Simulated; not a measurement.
Timings for HfTa23O59: PBEsol, HSE06 and more

The system is a supercell of composition HfTa23O59. A run at the HSE06 level (83 atoms, 1×1×1 k mesh) took 74 s, on one NVIDIA H100 GPU and 4 threads of an AMD EPYC 7R13 (Zen 3), building on an earlier run. Every run below took under five minutes.

Cell: 83 atoms, edges of 13.272, 13.272 and 10.709 Å, angles of 90°, 90° and 50.9°, 17.63 Å³ per atom. Single points with forces, computed with an electronic-structure code. Settings: spin-polarised; total moment held. Each one ran with one NVIDIA H100 GPU and 4 threads of an AMD EPYC 7R13 (Zen 3).

Method  Basis                         k mesh         Gap (eV)  Largest force (eV/Å)  Net moment (μB)  Wall time  Notes
PBEsol  PAW (an earlier set), 420 eV  2×2×2 shifted  0.67      0.089                 1.00             33 s       started from an earlier run; also populations, field gradients and analysis of states
r²SCAN  PAW (an earlier set), 500 eV  1×1×1          0.90      0.264                 1.00             7.2 s
HSE06   PAW (an earlier set), 420 eV  1×1×1          1.38      0.504                 1.00             74 s       started from an earlier run; also populations, field gradients and analysis of states

No ratio to PBEsol is drawn for r²SCAN or HSE06, since the runs differ in settings.

Times are wall-clock times, each measured once on a host shared with other jobs, which makes it rough. Other jobs may have used the GPU too. The program was a development build of December 2026, and later builds may differ in speed. With spin, its times can include a search for a lower state. Gaps lie between the cell's highest filled and lowest empty level on the k mesh. The results hold for the settings shown, and need not be converged.
